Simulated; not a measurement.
# What PBE and CCSD(T) cost for Li3O

Li3O has 4 atoms, and is taken here with a charge of +1 and with spin multiplicity 5, which need not be its ground state. A run at the CCSD(T)/def2-TZVPP level (88 basis functions) took 3.0 s, on 4 threads of an Arm Neoverse V1, building on an earlier run. Every run below took under ten seconds.

No bond of normal length joins Li, Li, Li and O, which come within 2.70 Å. Single points, computed with an electronic-structure code. Settings: unrestricted; no search from other starts. Each run used 4 threads of an Arm Neoverse V1.

| Method | Basis | Energy (hartree) | Correlation energy (hartree) | Wall time | Notes |
| --- | --- | --- | --- | --- | --- |
| PBE-D4 | def2-TZVP (73 functions) | −97.27510 | – | 0.85 s | started from an earlier run |
| r²SCAN-D4 | def2-TZVP (73 functions) | −97.37520 | – | 1.8 s | started from an earlier run |
| HF | STO-3G (20 functions) | −95.67732 | – | 0.05 s |  |
| BHLYP-D4 | def2-TZVP (73 functions) | −97.41432 | – | 0.90 s | started from an earlier run |
| r²SCANh-D4 | def2-TZVP (73 functions) | −97.37366 | – | 1.8 s | started from an earlier run |
| ωB97M-V | def2-TZVP (73 functions) | −97.35491 | – | 4.5 s | started from an earlier run |
| PBE-QIDH | def2-TZVP (73 functions) | −97.29294 | – | 0.75 s | 1 frozen orbital; started from an earlier run |
| MP2 | def2-TZVP (73 functions) | −97.22131 | −0.23450 | 0.20 s | 1 frozen orbital; started from an earlier run |
| RPA@PBE | def2-TZVP (73 functions) | −97.46040 | −0.48800 | 0.80 s | 1 frozen orbital; started from an earlier run |
| CCSD(T) | def2-TZVPP (88 functions) | −97.25828 | −0.26883 | 3.0 s | 1 frozen orbital; started from an earlier run |

No ratio to PBE-D4/def2-TZVP is drawn for the higher levels, because of different settings or a start from an earlier run.

The CCSD(T)/def2-TZVPP run was launched with `dft run in.yaml --threads 4 --pin off --events-out ev --progress --plain --max-ram 3916MiB`.

Times are wall-clock times, each measured once on a host shared with other jobs, which makes it rough. The times of the program are those of a development build of December 2026. Results belong to these settings; their convergence is not shown here.
